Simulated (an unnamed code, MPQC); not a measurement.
The cost of calculations on BHOF

BHOF has 4 atoms, and is taken here with a charge of +1 and with spin multiplicity 1. A run at the MP2/cc-pVTZ level (104 basis functions) finished in 33 s in MPQC, on 1 thread of an Arm Neoverse V2, building on an earlier run. Every run below took under a minute.

Neighbour distances: B–F 1.33 Å, B–O 1.25 Å, B–H 1.24 Å. Single points, run with MPQC 2.3.1. Settings: started from an earlier run. Each run used 1 thread of an Arm Neoverse V2.

Method  Basis                    Energy (hartree)  Correlation energy (hartree)  Wall time  Notes
HF      cc-pVDZ (47 functions)   −199.09577        –                             1.6 s      unrestricted
MP2     cc-pVTZ (104 functions)  −199.72537        −0.56168                      33 s       3 frozen orbitals

No ratio is drawn from the two times, since the runs differ in settings.

Neighbour distances at the start: B–F 1.24 Å, B–O 1.21 Å, B–H 1.17 Å. Geometry optimisation, run with the unnamed code. Settings: def2-mTZVP (65 functions). B3LYP took 30 s on 1 thread of an Intel Xeon at 2.5 GHz (Skylake/Cascade Lake). Result: energy −200.35148 hartree.

The MP2/cc-pVTZ run was launched with:
    mpqc mol.in > mol.out

Times are wall-clock times, each measured once on a host shared with other jobs, which makes it rough. The unnamed code was a development build of December 2026, and later builds may differ in speed. Unless noted, its times include a search for a lower state from other starts. The results hold for the settings shown, and need not be converged.
